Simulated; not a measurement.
# C6H14O at 8 levels of theory: results, times and hardware

C6H14O has 21 atoms, and is taken here with a charge of +1 and with spin multiplicity 2. A run at the CCSD(T)/def2-TZVPP level (413 basis functions) took 5.7 min, on one NVIDIA H100 GPU and 2 threads of an AMD EPYC 7R13 (Zen 3).

Neighbour distances: C–O 1.40 to 1.41 Å, C–C 1.51 to 1.52 Å, C–H 1.09 to 1.10 Å. Single points, run with an electronic-structure code. Settings: unrestricted. Hardware for each run: one NVIDIA H100 GPU and 2 threads of an AMD EPYC 7R13 (Zen 3).

| Method | Basis | Energy (hartree) | Correlation energy (hartree) | Wall time | Notes |
| --- | --- | --- | --- | --- | --- |
| PBE-D4 | def2-TZVPP (413 functions) | −311.66500 | – | 9.0 s |  |
| r²SCAN-D4 | def2-TZVPP (413 functions) | −311.88451 | – | 7.5 s |  |
| B3LYP-D4 | def2-TZVPP (413 functions) | −312.09822 | – | 4.8 s |  |
| PBE0-D4 | def2-TZVPP (413 functions) | −311.69961 | – | 4.2 s |  |
| ωB97M-V | def2-TZVPP (413 functions) | −311.89055 | – | 8.0 s |  |
| B2PLYP | def2-TZVPP (413 functions) | −311.77520 | – | 5.5 s | 7 frozen orbitals |
| MP2 | def2-QZVPP (819 functions) | −311.35537 | −1.31388 | 32 s | 7 frozen orbitals |
| CCSD(T) | def2-TZVPP (413 functions) | −311.39879 | −1.37211 | 5.7 min | 7 frozen orbitals |

No ratio to PBE-D4/def2-TZVPP is drawn for the higher levels, because of different settings or searches for a lower state.

The CCSD(T)/def2-TZVPP run was launched with `dft run in.yaml --threads 2 --pin off --events-out ev --progress --plain --max-ram 32768MiB --backend cuda --devices 0, --max-vram 18GiB`.

Times are wall-clock times, each measured once on a shared host, where other jobs can slow it. Other jobs may have used the GPU too. The times of the program are those of a development build of December 2026. Unless noted, its times include a search for a lower state from other starts. The results hold for the settings shown, and need not be converged.
